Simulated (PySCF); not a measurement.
C7H7BF2 at 2 levels of theory: results, times and hardware

C7H7BF2 (SMILES FC(F)C1=CC=CBC=C1) has 17 atoms, and is taken here as neutral and with spin multiplicity 1. An NMR calculation at the PBE0/pcSseg-1 level (205 basis functions) took 22 s in PySCF, on 1 thread of an AMD EPYC 9R45 (Zen 5). Every run below took under a minute.

Neighbour distances include: C–F 1.35 Å, C–C 1.37 to 1.51 Å, B–C 1.53 Å, C–H 1.10 Å. NMR calculations, run with PySCF 2.14.0 (with in-house routines). Settings: pcSseg-1 (205 functions); density fitting. Hardware for each run: 1 thread of an AMD EPYC 9R45 (Zen 5).

Method   Mean C shielding (ppm)  Mean H shielding (ppm)  HOMO–LUMO gap (eV)  Wall time  Notes
PBE0     33.6                    23.39                   4.96                22 s       also field gradients and a triplet excitation
ωB97X-D  33.5                    23.57                   8.31                28 s

No cost ratio is given, since the runs differ in settings.

Each time is the wall time of a single run on a host shared with other jobs, which makes it rough. Results belong to these settings; their convergence is not shown here.
